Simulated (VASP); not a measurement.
# The cost of calculations on Ca2ZrN2

The system is a crystal of composition Ca2ZrN2. A run at the r²SCAN level (5 atoms, 10×10×4 k mesh) finished in 2.8 min in VASP, with 4 MPI ranks on an Intel Xeon Platinum 8259CL (Cascade Lake). Every run below took under five minutes.

Cell: 5 atoms, space group P-3m1, edges of 3.366, 3.366 and 8.902 Å, angles of 90°, 90° and 120°, 17.47 Å³ per atom. Single points with forces and stress, run with VASP 6.6.1. Settings: plane waves to 520 eV with PAW (Ca_sv, N, Zr_sv); a 10×10×4 k mesh.
- PBE (spin-polarised; also populations): 3.2 min with 1 MPI rank on an Intel Xeon Platinum 8559C (Emerald Rapids); no gap, pressure 0.0 GPa, largest force 0.004 eV/Å
- PBEsol (no spin polarisation): 64 s with 1 MPI rank on an Intel Xeon 6975P-C (Granite Rapids); no gap, pressure −3.6 GPa, largest force 0.263 eV/Å
- r²SCAN (no spin polarisation): 2.8 min with 4 MPI ranks on an Intel Xeon Platinum 8259CL (Cascade Lake); no gap, pressure −0.6 GPa, largest force 0.150 eV/Å

No ratio to PBE is drawn for r²SCAN, since the runs differ in hardware and settings.

The r²SCAN run was launched with `mpirun -np 4 vasp_std > vasp.out`.

Times are wall-clock times, each measured once on a shared host, where other jobs can slow it. Results belong to these settings; their convergence is not shown here.
